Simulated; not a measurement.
# CuGa26As27: results and run times by method

The system is a supercell of composition CuGa26As27. A run at the HSE06 level (54 atoms, 1×1×1 shifted k mesh) needed 85 s, on one NVIDIA H100 GPU and 4 threads of an AMD EPYC 7R13 (Zen 3), building on an earlier run. Every run below took under five minutes.

Cell: 54 atoms, edges of 12.017 Å, angles of 60°, 22.72 Å³ per atom. Single points with forces, run with an electronic-structure code. Settings: spin-polarised; total moment held. Hardware for each run: one NVIDIA H100 GPU and 4 threads of an AMD EPYC 7R13 (Zen 3).

| Method | Basis | k mesh | Gap (eV) | Largest force (eV/Å) | Net moment (μB) | Wall time | Notes |
| --- | --- | --- | --- | --- | --- | --- | --- |
| r²SCAN | PAW (an earlier set), 500 eV | 2×2×2 shifted | none | 0.144 | 2.00 | 13 s |  |
| HSE06 | PAW (an earlier set), 420 eV | 1×1×1 shifted | – | 0.510 | – | 85 s | started from an earlier run; also populations, field gradients and analysis of states |

No cost ratio is given, since the runs differ in settings. At one k point in this cell, the results of HSE06 may be off.

Each time is the wall time of a single run on a host shared with other jobs, which makes it rough. Other jobs may have used the GPU too. The times of the program are those of a development build of December 2026. With spin, its times can include a search for a lower state. The results hold for the settings shown, and need not be converged.
